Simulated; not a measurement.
# ZnAlSiH3O: results and run times by method

ZnAlSiH3O has 7 atoms, and is taken here as neutral and with spin multiplicity 1. A run at the r²SCAN-D4/def2-SVP level (96 basis functions) needed 1.8 s, on 1 thread of an Intel Xeon 6975P-C (Granite Rapids). Every run below took under ten seconds.

Neighbour distances: Zn–Si 2.44 Å, Si–O 1.54 Å, Al–O 1.79 Å, Al–H 1.56 to 1.67 Å. Single points, run with an electronic-structure code. Each run used 1 thread of an Intel Xeon 6975P-C (Granite Rapids).
- r²SCAN-D4 (def2-SVP, 96 functions; no search from other starts): 1.8 s; energy −2387.75746 hartree, HOMO–LUMO gap 2.30 eV
- HF (STO-3G, 44 functions): 1.3 s; energy −2357.42202 hartree

No ratio is drawn from the two times, since the runs differ in settings.

The r²SCAN-D4/def2-SVP run was launched with `dft run input.yaml --threads 1 --pin off --max-ram 2610MiB --events-out events.jsonl --progress --plain --runs-dir runs`.

Each time is the wall time of a single run on a host shared with other jobs, which makes it rough. The times of the program are those of a development build of December 2026. Unless noted, its times include a search for a lower state from other starts. Results belong to these settings; their convergence is not shown here.
